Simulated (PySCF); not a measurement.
# OsO2F2 at 4 levels of theory: results, times and hardware

OsO2F2 has 5 atoms, and is taken here with a charge of +2 and with spin multiplicity 1. A run at the CAM-B3LYP level (88 basis functions) needed 4.6 s in PySCF, on 2 threads of an Arm Neoverse V1, building on an earlier run. Every run below took under ten seconds.

Neighbour distances: Os–F 1.79 Å, Os–O 1.67 Å. Single points with forces, run with PySCF 2.14.0. Settings: Os def2-SVP with ECP60, O def2-SVP, F def2-SVP (88 functions); density fitting; started from an earlier run. Each one ran with 2 threads of an Arm Neoverse V1.

| Method | Energy (hartree) | HOMO–LUMO gap (eV) | Wall time |
| --- | --- | --- | --- |
| BLYP | −439.56882 | 3.23 | 3.8 s |
| BP86 | −439.72189 | 3.26 | 3.7 s |
| TPSS | −439.61654 | 3.36 | 5.6 s |
| CAM-B3LYP | −439.33078 | 7.87 | 4.6 s |

No ratio to BLYP is drawn for TPSS or CAM-B3LYP, because of a start from an earlier run.

The CAM-B3LYP run was launched with `OMP_NUM_THREADS=2 python run.py`.

Each time is the wall time of a single run on a host shared with other jobs, which makes it rough. Results belong to these settings; their convergence is not shown here.
